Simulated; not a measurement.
# The cost of calculations on AlSiOF2

AlSiOF2 (SMILES [F][Al][O][Si]F) has 5 atoms, and is taken here as neutral and with spin multiplicity 2. A run at the MP2/def2-TZVPP level (177 basis functions) needed 5.7 s, on 2 threads of an Arm Neoverse V2. Every run below took under ten seconds.

Neighbour distances: Si–F 1.64 Å, Al–F 1.68 Å, Si–O 1.64 Å, Al–O 1.72 Å. Single points, computed with an electronic-structure code. Settings: unrestricted. Each run used 2 threads of an Arm Neoverse V2.

| Method | Basis | Energy (hartree) | Correlation energy (hartree) | Dipole (D) | Wall time | Notes |
| --- | --- | --- | --- | --- | --- | --- |
| PBE0 | def2-TZVPD (206 functions) | −806.64911 | – | 1.87 | 8.4 s | also forces |
| MP2 | def2-TZVPP (177 functions) | −805.81456 | −0.87873 | – | 5.7 s | 13 frozen orbitals |
| CCSD(T) | def2-SVP (78 functions) | −805.08042 | −0.69738 | – | 6.6 s | 13 frozen orbitals |

No ratio to PBE0/def2-TZVPD is drawn for MP2/def2-TZVPP or CCSD(T)/def2-SVP, since the runs differ in settings.

Another geometry was used too. Neighbour distances: Si–F 1.63 Å, Al–F 1.67 Å, Si–O 1.61 Å, Al–O 1.69 Å. Single point, run with an electronic-structure code. Settings: def2-SVP (78 functions); unrestricted; no search from other starts. r²SCAN-D4 took 2.1 s on 2 threads of an Arm Neoverse V2. Result: energy −806.43291 hartree.

The MP2/def2-TZVPP run was launched with `dft run input.yaml --threads 2 --pin off --max-ram 4350MiB --events-out events.jsonl --progress --plain --runs-dir runs`.

Each time is the wall time of a single run on a shared host, where other jobs can slow it. The times of the program are those of a development build of December 2026. Unless noted, its times include a search for a lower state from other starts. The results hold for the settings shown, and need not be converged.
